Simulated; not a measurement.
# Timings for CH3B2Si: PBE, CCSD(T) and more

CH3B2Si has 7 atoms, and is taken here as neutral and with spin multiplicity 2. A run at the CCSD(T)/def2-TZVPP level (177 basis functions) finished in 91 s, on 2 threads of an Arm Neoverse V2. Every run below took under five minutes.

Neighbour distances include: Si–C 1.99 Å, B–Si 1.98 to 2.16 Å, B–C 1.39 to 1.42 Å, Si–H 1.48 Å. Single points, computed with an electronic-structure code. Settings: def2-TZVPP (177 functions); unrestricted. Hardware for each run: 2 threads of an Arm Neoverse V2.

| Method | Energy (hartree) | Correlation energy (hartree) | Wall time | Notes |
| --- | --- | --- | --- | --- |
| PBE-D4 | −378.71209 | – | 2.8 s |  |
| r²SCAN-D4 | −378.91301 | – | 7.5 s |  |
| B3LYP-D4 | −379.02783 | – | 4.4 s |  |
| PBE0-D4 | −378.75235 | – | 4.4 s |  |
| ωB97M-V | −378.92253 | – | 14 s |  |
| CCSD(T) | −378.30988 | −0.49856 | 91 s | 8 frozen orbitals |

No ratio to PBE-D4 is drawn for the higher levels, because of different settings or searches for a lower state.

The CCSD(T) run was launched with `dft run in.yaml --threads 2 --pin off --events-out ev --progress --plain --max-ram 4352MiB`.

Each time is the wall time of a single run on a shared host, where other jobs can slow it. The program was a development build of December 2026, and later builds may differ in speed. Unless noted, its times include a search for a lower state from other starts. The results hold for the settings shown, and need not be converged.
